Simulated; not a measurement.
# Timings for NaLiAs2S4: PBE, HSE06 and more

The system is a periodic cell of composition NaLiAs2S4. A run at the HSE06 level (8 atoms, 4×4×4 k mesh) needed 8.5 min, on 4 threads of an Arm Neoverse N1.

Cell: 8 atoms, space group P1, edges of 5.514, 5.639 and 6.627 Å, angles of 67.4°, 68.7° and 89.7°, 21.88 Å³ per atom. Single points with forces and stress, run with an electronic-structure code. Settings: no spin polarisation.

| Method | Basis | k mesh | Gap (eV) | Pressure (GPa) | Largest force (eV/Å) | Wall time | Hardware | Notes |
| --- | --- | --- | --- | --- | --- | --- | --- | --- |
| PBE | PAW, 420 eV | 6×6×4 | 1.43 | 1.4 | 0.323 | 32 s | 4 threads, Arm Neoverse N1 | also bands on a path |
| r²SCAN | PAW, 500 eV | 4×4×4 | 1.63 | 0.0 | 0.004 | 26 s | 2 threads, Arm Neoverse V1 |  |
| HSE06 | PAW, 420 eV | 4×4×4 | 2.14 | −0.4 | 0.202 | 8.5 min | 4 threads, Arm Neoverse N1 | also bands on a path and fields on a grid |
| PBE0 | PAW, 420 eV | 4×4×4 | 2.83 | −0.4 | 0.229 | 9.2 min | 4 threads, Arm Neoverse N1 | also bands on a path |

No ratio to PBE is drawn for r²SCAN, HSE06 or PBE0, since the runs differ in hardware or settings.

Starting cell: 8 atoms, space group P1, edges of 5.538, 5.689 and 6.684 Å, angles of 67.6°, 68.8° and 89.8°, 22.40 Å³ per atom. Relaxation of cell and atoms, run with an electronic-structure code. Further output: fields on a grid. Settings: plane waves to 500 eV with PAW; a 4×4×4 k mesh; no spin polarisation. r²SCAN took 3.4 min on 4 threads of an Arm Neoverse N1. Result: relaxed volume 21.88 Å³/atom, gap 1.63 eV.

The HSE06 run was launched with `dft run input.yaml --threads 4 --pin off --max-ram 5529MiB --backend cpu --events-out ev --progress --plain --runs-dir out`.

Each time is the wall time of a single run on a host shared with other jobs, which makes it rough. The program was a development build of December 2026, and later builds may differ in speed. Gaps are read on the k mesh, which can miss the band edges. The results hold for the settings shown, and need not be converged.
